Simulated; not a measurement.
# Al47HO71: results and run times by method

The system is a supercell of composition Al47HO71. A run at the HSE06 level (119 atoms, 1×1×1 shifted k mesh) finished in 51 s, on one NVIDIA GB300 GPU and 8 threads of an Arm Neoverse V2. Every run below took under a minute.

Cell: 119 atoms, edges of 9.548, 9.548 and 13.014 Å, angles of 90°, 90° and 120°, 8.63 Å³ per atom. Single point with forces, populations and analysis of states, run with an electronic-structure code. Settings: plane waves to 420 eV with PAW; a 1×1×1 shifted k mesh; no spin polarisation; symmetry off. HSE06 took 51 s on one NVIDIA GB300 GPU and 8 threads of an Arm Neoverse V2. Result: gap 0.41 eV, largest force 0.244 eV/Å.

At one k point in this cell, the results of HSE06 may be off.

Starting cell: 119 atoms, edges of 9.548, 9.548 and 13.014 Å, angles of 90°, 90° and 120°, 8.63 Å³ per atom. Its atoms' positions may differ from those above. Relaxation of the atoms, computed with an electronic-structure code. Further output: populations. Settings: plane waves to 420 eV with PAW; a 1×1×1 shifted k mesh; no spin polarisation; symmetry off. PBEsol took 10 s on one NVIDIA GB300 GPU and 8 threads of an Arm Neoverse V2. Result: gap 0.06 eV.

The HSE06 run was launched with `dft run in.yaml --threads 8 --pin off --max-ram 118750MiB --runs-dir r --events-out ev --progress --plain --backend cuda --devices 0,`.

Each time is the wall time of a single run on a host shared with other jobs, which makes it rough. Other jobs may have used the GPU too. The times of the program are those of a development build of December 2026. Gaps lie between the cell's highest filled and lowest empty level on the k mesh. The 1×1×1 mesh is coarse, and a denser one would cost more. Results belong to these settings; their convergence is not shown here.
